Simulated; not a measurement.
# What r²SCAN and PBE0 cost for C3H7AlF3N

C3H7AlF3N (SMILES [CH3][Al]([NH2])[CH2]C(F)(F)F) has 15 atoms, and is taken here as neutral and with spin multiplicity 3, which need not be its ground state. A run at the PBE0/def2-SVPD level (229 basis functions) needed 5.7 min, on 2 threads of an AMD EPYC (Zen 3).

Neighbour distances include: Al–N 1.77 Å, Al–C 1.95 to 1.98 Å, C–F 1.35 to 1.36 Å, C–C 1.49 Å. Single point, computed with an electronic-structure code. Settings: def2-SVPD (229 functions); unrestricted. PBE0 took 5.7 min on 2 threads of an AMD EPYC (Zen 3). Result: energy −714.11153 hartree.

Another geometry was used too. Neighbour distances include: Al–N 1.77 Å, Al–C 1.98 to 2.05 Å, C–F 1.34 to 1.38 Å, C–C 1.49 Å. Single point, run with an electronic-structure code. Settings: def2-SVP (151 functions); unrestricted; no search from other starts. r²SCAN-D4 took 23 s on 2 threads of an AMD EPYC (Zen 3). Result: energy −714.42532 hartree.

The PBE0/def2-SVPD run was launched with `dft run input.yaml --threads 2 --pin off --max-ram 5220MiB --events-out events.jsonl --progress --plain --runs-dir runs`.

Each time is the wall time of a single run on a shared host, where other jobs can slow it. The times of the program are those of a development build of December 2026. Unless noted, its times include a search for a lower state from other starts. The results hold for the settings shown, and need not be converged.
